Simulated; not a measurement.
# C3H2F4: results and run times by method

C3H2F4 (SMILES FC=C(F)C(F)F) has 9 atoms, and is taken here as neutral and with spin multiplicity 1. A run at the CCSD(T)/def2-TZVPP level (245 basis functions) finished in 5.1 min, on 4 threads of an Arm Neoverse V1. Every run below took under ten minutes.

Neighbour distances: C–F 1.32 to 1.36 Å, C–C 1.32 to 1.49 Å, C–H 1.08 to 1.10 Å. Single points, computed with an electronic-structure code. Each one ran with 4 threads of an Arm Neoverse V1.

| Method | Basis | Energy (hartree) | Correlation energy (hartree) | HOMO–LUMO gap (eV) | Dipole (D) | Wall time | Notes |
| --- | --- | --- | --- | --- | --- | --- | --- |
| BLYP-D4 | def2-TZVPP (245 functions) | −515.01636 | – | 5.32 | – | 2.1 s |  |
| revPBE-D4 | def2-TZVPP (245 functions) | −514.92431 | – | 5.37 | – | 1.9 s |  |
| B97M-V | def2-TZVPP (245 functions) | −514.93030 | – | 5.95 | – | 8.5 s |  |
| r²SCAN-D4 | def2-TZVPP (245 functions) | −514.84499 | – | 5.82 | 1.39 | 4.3 s | also forces |
| HSE06-D4 | def2-TZVPP (245 functions) | −514.53983 | – | 6.92 | – | 3.0 s |  |
| PBE0-D4 | def2-TZVPP (245 functions) | −514.56198 | – | 7.71 | – | 2.8 s |  |
| ωB97X-V | def2-TZVPP (245 functions) | −514.90546 | – | 12.38 | – | 7.0 s |  |
| PBE-QIDH | def2-TZVPP (245 functions) | −514.48620 | – | – | – | 6.0 s | 7 frozen orbitals |
| MP2 | def2-QZVPP (459 functions) | −514.30453 | −1.58386 | – | – | 23 s | 7 frozen orbitals |
| RPA@PBE | def2-TZVPP (245 functions) | −514.82316 | −2.21208 | – | – | 6.0 s | 7 frozen orbitals |
| CCSD(T) | def2-TZVPP (245 functions) | −514.22346 | −1.52504 | – | – | 5.1 min | 7 frozen orbitals |

At the same numerical settings on the same kind of machine, PBE-QIDH/def2-TZVPP took about 2.8 times as long as BLYP-D4/def2-TZVPP, RPA@PBE/def2-TZVPP about 2.8 times and CCSD(T)/def2-TZVPP about 150 times. No ratio to BLYP-D4/def2-TZVPP is drawn for r²SCAN-D4/def2-TZVPP or MP2/def2-QZVPP, since the runs differ in settings.

The CCSD(T)/def2-TZVPP run was launched with `dft run in.yaml --threads 4 --pin off --events-out ev --progress --plain --max-ram 10444MiB`.

Each time is the wall time of a single run on a host shared with other jobs, which makes it rough. The program was a development build of December 2026, and later builds may differ in speed. Unless noted, its times include a search for a lower state from other starts. Results belong to these settings; their convergence is not shown here.
